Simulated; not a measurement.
# The cost of calculations on Ge2SiNH5

Ge2SiNH5 has 9 atoms, and is taken here as neutral and with spin multiplicity 1. A run at the CCSD(T)/def2-SVP level (121 basis functions) took 12 s, on 2 threads of an Intel Xeon 6975P-C (Granite Rapids). Every run below took under a minute.

Neighbour distances include: Ge–Ge 2.86 Å, Ge–N 1.80 to 2.07 Å, Si–N 1.76 Å, Ge–H 1.63 to 1.87 Å. Single points, computed with an electronic-structure code. Hardware for each run: 2 threads of an Intel Xeon 6975P-C (Granite Rapids).
- PBE0 (def2-TZVPD, 233 functions; also forces): 6.9 s; energy −4500.57792 hartree, HOMO–LUMO gap 3.85 eV, dipole 1.94 D
- MP2 (def2-TZVPP, 239 functions; 24 frozen orbitals): 6.9 s; energy −4497.87533 hartree, correlation energy −0.82043 hartree
- CCSD(T) (def2-SVP, 121 functions; 24 frozen orbitals): 12 s; energy −4497.11927 hartree, correlation energy −0.76572 hartree

No ratio to PBE0/def2-TZVPD is drawn for MP2/def2-TZVPP or CCSD(T)/def2-SVP, since the runs differ in settings.

The CCSD(T)/def2-SVP run was launched with `dft run input.yaml --threads 2 --pin off --max-ram 4350MiB --events-out events.jsonl --progress --plain --runs-dir runs`.

Times are wall-clock times, each measured once on a shared host, where other jobs can slow it. The program was a development build of December 2026, and later builds may differ in speed. Unless noted, its times include a search for a lower state from other starts. Results belong to these settings; their convergence is not shown here.
